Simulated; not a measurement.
# Ge2SiH4 at 2 levels of theory: results, times and hardware

Ge2SiH4 (SMILES [SiH]1=[GeH][GeH2]1) has 7 atoms, and is taken here as neutral and with spin multiplicity 1. A run at the r²SCAN-D4/def2-SVP level (102 basis functions) finished in 0.99 s, on 2 threads of an Intel Xeon 6975P-C (Granite Rapids). Every run below took under ten seconds.

Neighbour distances: Ge–Ge 2.81 Å, Ge–Si 2.27 to 2.57 Å, Ge–H 1.63 to 1.64 Å, Si–H 1.48 Å. Single points, computed with an electronic-structure code. Each run used 2 threads of an Intel Xeon 6975P-C (Granite Rapids).
- r²SCAN-D4 (def2-SVP, 102 functions; no search from other starts): 0.99 s; energy −4445.15589 hartree, HOMO–LUMO gap 1.96 eV
- HF (STO-3G, 49 functions): 0.22 s; energy −4391.22900 hartree

No cost ratio is given, since the runs differ in settings.

The r²SCAN-D4/def2-SVP run was launched with `dft run input.yaml --threads 2 --pin off --max-ram 4350MiB --events-out events.jsonl --progress --plain --runs-dir runs`.

Each time is the wall time of a single run on a host shared with other jobs, which makes it rough. The times of the program are those of a development build of December 2026. Unless noted, its times include a search for a lower state from other starts. The results hold for the settings shown, and need not be converged.
